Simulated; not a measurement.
# How long does CCSD(T) take for C2HCl3Zr?

C2HCl3Zr (SMILES C#[C][Zr]([Cl])([Cl])[Cl]) has 7 atoms, and is taken here as neutral and with spin multiplicity 1. A run at the CCSD(T)/def2-TZVPP level (258 basis functions) took 5.7 min, on 4 threads of an Arm Neoverse V1.

Neighbour distances: Zr–Cl 2.32 Å, Zr–C 2.15 Å, C–C 1.22 Å, C–H 1.07 Å. Single points, run with an electronic-structure code. Settings: core potential. Each one ran with 4 threads of an Arm Neoverse V1.

| Method | Basis | Energy (hartree) | Correlation energy (hartree) | HOMO–LUMO gap (eV) | Dipole (D) | Wall time | Notes |
| --- | --- | --- | --- | --- | --- | --- | --- |
| BLYP-D4 | def2-TZVPP (258 functions) | −1504.69575 | – | 4.01 | – | 3.5 s |  |
| revPBE-D4 | def2-TZVPP (258 functions) | −1504.51828 | – | 4.06 | – | 3.2 s |  |
| B97M-V | def2-TZVPP (258 functions) | −1504.39881 | – | 4.46 | – | 15 s |  |
| r²SCAN-D4 | def2-TZVPP (258 functions) | −1504.62797 | – | 4.42 | 1.71 | 8.0 s | also forces |
| BHLYP-D4 | def2-TZVPP (258 functions) | −1504.60775 | – | 7.96 | – | 6.0 s |  |
| HSE06-D4 | def2-TZVPP (258 functions) | −1504.14720 | – | 5.22 | – | 6.0 s |  |
| PBE0-D4 | def2-TZVPP (258 functions) | −1504.17563 | – | 6.00 | – | 5.5 s |  |
| B2PLYP | def2-TZVPP (258 functions) | −1504.20033 | – | – | – | 9.0 s | 17 frozen orbitals |
| MP2 | def2-QZVPP (435 functions) | −1503.00292 | −1.33094 | – | – | 21 s | 17 frozen orbitals |
| RPA@PBE | def2-TZVPP (258 functions) | −1503.43792 | −1.89661 | – | – | 7.5 s | 17 frozen orbitals |
| CCSD(T) | def2-TZVPP (258 functions) | −1502.93549 | −1.30853 | – | – | 5.7 min | 17 frozen orbitals |

At the same numerical settings on the same kind of machine, B2PLYP/def2-TZVPP took about 2.6 times as long as BLYP-D4/def2-TZVPP, RPA@PBE/def2-TZVPP about 2.1 times and CCSD(T)/def2-TZVPP about 98 times. No ratio to BLYP-D4/def2-TZVPP is drawn for r²SCAN-D4/def2-TZVPP or MP2/def2-QZVPP, since the runs differ in settings.

Neighbour distances at the start: Zr–Cl 2.34 Å, Zr–C 2.15 Å, C–C 1.24 Å, C–H 1.08 Å. Geometry optimisations, computed with an electronic-structure code. Settings: def2-SVP (118 functions); core potential.

| Method | Energy (hartree) | Correlation energy (hartree) | Dipole (D) | Wall time | Hardware |
| --- | --- | --- | --- | --- | --- |
| PBE0-D4 | −1503.60749 | – | 1.82 | 47 s | 1 thread, Arm Neoverse V2 |
| MP2 | −1501.94096 | −0.88777 | – | 1.7 min | 1 thread, Arm Neoverse N1 |

No cost ratio is given, since the runs differ in hardware.

The CCSD(T)/def2-TZVPP run was launched with `dft run in.yaml --threads 4 --pin off --events-out ev --progress --plain --max-ram 10444MiB`.

Times are wall-clock times, each measured once on a host shared with other jobs, which makes it rough. The program was a development build of December 2026, and later builds may differ in speed. Unless noted, its times include a search for a lower state from other starts. Results belong to these settings; their convergence is not shown here.
